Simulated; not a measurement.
The cost of calculations on C3H7BFN

C3H7BFN (SMILES BC(CF)N=C) has 13 atoms, and is taken here as neutral and with spin multiplicity 1. A run at the CCSD(T)/def2-TZVPP level (284 basis functions) finished in 5.0 min, on 4 threads of an Arm Neoverse V2. Every run below took under ten minutes.

Neighbour distances include: C–F 1.39 Å, C–N 1.26 to 1.44 Å, C–C 1.52 Å, B–C 1.57 Å. Single points, run with an electronic-structure code. Each one ran with 4 threads of an Arm Neoverse V2.

Method     Basis                       Energy (hartree)  Correlation energy (hartree)  HOMO–LUMO gap (eV)  Dipole (D)  Wall time  Notes
LDA        def2-TZVPP (284 functions)  −295.54535        –                             3.19                –           1.9 s
revPBE-D4  def2-TZVPP (284 functions)  −297.96331        –                             3.52                –           2.4 s
B97M-V     def2-TZVPP (284 functions)  −297.99535        –                             4.25                –           11 s
r²SCAN-D4  def2-TZVPP (284 functions)  −297.86446        –                             4.13                3.03        5.5 s      also forces
HSE06-D4   def2-TZVPP (284 functions)  −297.67601        –                             5.18                –           3.1 s
PBE0-D4    def2-TZVPP (284 functions)  −297.69244        –                             5.98                –           3.2 s
ωB97X-V    def2-TZVPP (284 functions)  −297.93985        –                             10.68               –           8.0 s
PBE-QIDH   def2-TZVPP (284 functions)  −297.64240        –                             –                   –           7.0 s      6 frozen orbitals
MP2        def2-QZVPP (552 functions)  −297.44598        −1.12172                      –                   –           36 s       6 frozen orbitals
RPA@PBE    def2-TZVPP (284 functions)  −297.94982        −1.70252                      –                   –           7.0 s      6 frozen orbitals
CCSD(T)    def2-TZVPP (284 functions)  −297.44373        −1.13283                      –                   –           5.0 min    6 frozen orbitals

At the same numerical settings on the same kind of machine, PBE-QIDH/def2-TZVPP took about 3.7 times as long as LDA/def2-TZVPP, RPA@PBE/def2-TZVPP about 3.7 times and CCSD(T)/def2-TZVPP about 160 times. No ratio to LDA/def2-TZVPP is drawn for r²SCAN-D4/def2-TZVPP or MP2/def2-QZVPP, since the runs differ in settings.

Times are wall-clock times, each measured once on a host shared with other jobs, which makes it rough. The times of the program are those of a development build of December 2026. Unless noted, its times include a search for a lower state from other starts. The results hold for the settings shown, and need not be converged.
